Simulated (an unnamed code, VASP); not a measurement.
# How long does r²SCAN take for MgTl2Se2?

The system is a crystal of composition MgTl2Se2. A relaxation of cell and atoms at the r²SCAN+rVV10 level (10 atoms, 4×4×4 k mesh) took 60 s in the unnamed code, on 4 threads of an Intel Xeon 6975P-C (Granite Rapids).

Starting cell: 10 atoms, space group Fmmm, edges of 7.339, 7.339 and 7.833 Å, angles of 101.5°, 101.5° and 125.1°, 31.13 Å³ per atom. Relaxation of cell and atoms, computed with the unnamed code. Further output: fields on a grid. Settings: plane waves to 500 eV with PAW; a 4×4×4 k mesh; no spin polarisation. r²SCAN+rVV10 took 60 s on 4 threads of an Intel Xeon 6975P-C (Granite Rapids). Result: relaxed volume 31.44 Å³/atom, gap 1.30 eV.

The cell is the same as at the start above. Single point with forces and stress, computed with VASP 6.6.1. Settings: plane waves to 600 eV with PAW (Mg, Se, Tl_d); a 4×4×4 k mesh; no spin polarisation; PBEsol with 1 MPI rank on an Intel Xeon. Result: gap 0.94 eV, pressure 0.0 GPa, largest force 0.013 eV/Å.

The r²SCAN+rVV10 run was launched with `dft run input.yaml --threads 4 --pin off --max-ram 4608MiB --backend cpu --events-out ev --progress --plain --runs-dir out`.

Times are wall-clock times, each measured once on a shared host, where other jobs can slow it. The times of the unnamed code are those of a development build of December 2026. Gaps are read on the k mesh, which can miss the band edges. Results belong to these settings; their convergence is not shown here.
